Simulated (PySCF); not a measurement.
What HSE06 and B3LYP cost for C5H9ClOS

C5H9ClOS (SMILES CC(=CCCl)S(C)=O) has 17 atoms, and is taken here as neutral and with spin multiplicity 1. An NMR calculation at the B3LYP/pcSseg-1 level (195 basis functions) needed 40 s in PySCF, on 1 thread of an Intel Xeon Platinum 8488C (Sapphire Rapids). Every run below took under five minutes.

Neighbour distances include: S–O 1.46 Å, C–Cl 1.81 Å, C–S 1.84 to 1.85 Å, C–C 1.33 to 1.48 Å. NMR calculations, run with PySCF 2.14.0 (with in-house routines). Settings: pcSseg-1 (195 functions); density fitting. Each one ran with 1 thread of an Intel Xeon Platinum 8488C (Sapphire Rapids).

Method  Mean C shielding (ppm)  Mean H shielding (ppm)  HOMO–LUMO gap (eV)  Wall time  Notes
B3LYP   100.0                   28.59                   5.33                40 s
HSE06   105.2                   28.47                   4.99                72 s
PBE0    106.2                   28.47                   5.76                41 s       also field gradients

No ratio to B3LYP is drawn for PBE0, since the runs differ in settings.

Each time is the wall time of a single run on a host shared with other jobs, which makes it rough. Results belong to these settings; their convergence is not shown here.
